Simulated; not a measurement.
# Ti2As2Se at 2 levels of theory: results, times and hardware

The system is a crystal of composition Ti2As2Se. A run at the r²SCAN level (5 atoms, 12×12×12 k mesh) took 2.1 min, on 1 thread of an Arm Neoverse V1. Every run below took under five minutes.

Starting cell: 5 atoms, space group R-3m, edges of 8.887 Å, angles of 23.7°, 19.92 Å³ per atom. Relaxation of cell and atoms, run with an electronic-structure code. Further output: populations. Settings: plane waves to 420 eV with PAW; a 4×4×4 k mesh; spin-polarised. PBE took 67 s on 1 thread of an Arm Neoverse V1. Result: relaxed volume 19.60 Å³/atom, no gap.

Another cell: 5 atoms, space group R-3m, edges of 9.172 Å, angles of 22.4°, 19.71 Å³ per atom. Single point with forces and stress, run with an electronic-structure code. Settings: plane waves to 500 eV with PAW; a 12×12×12 k mesh; no spin polarisation. r²SCAN took 2.1 min on 1 thread of an Arm Neoverse V1. Result: no gap, pressure −0.6 GPa, largest force 0.430 eV/Å.

The r²SCAN run was launched with `dft run input.yaml --threads 1 --pin off --max-ram 2560MiB --backend cpu --events-out ev --progress --plain --runs-dir out`.

Each time is the wall time of a single run on a host shared with other jobs, which makes it rough. The times of the program are those of a development build of December 2026. The 4×4×4 mesh is coarse, and a denser one would cost more. Some runs may not have reached the lowest state. The results hold for the settings shown, and need not be converged.
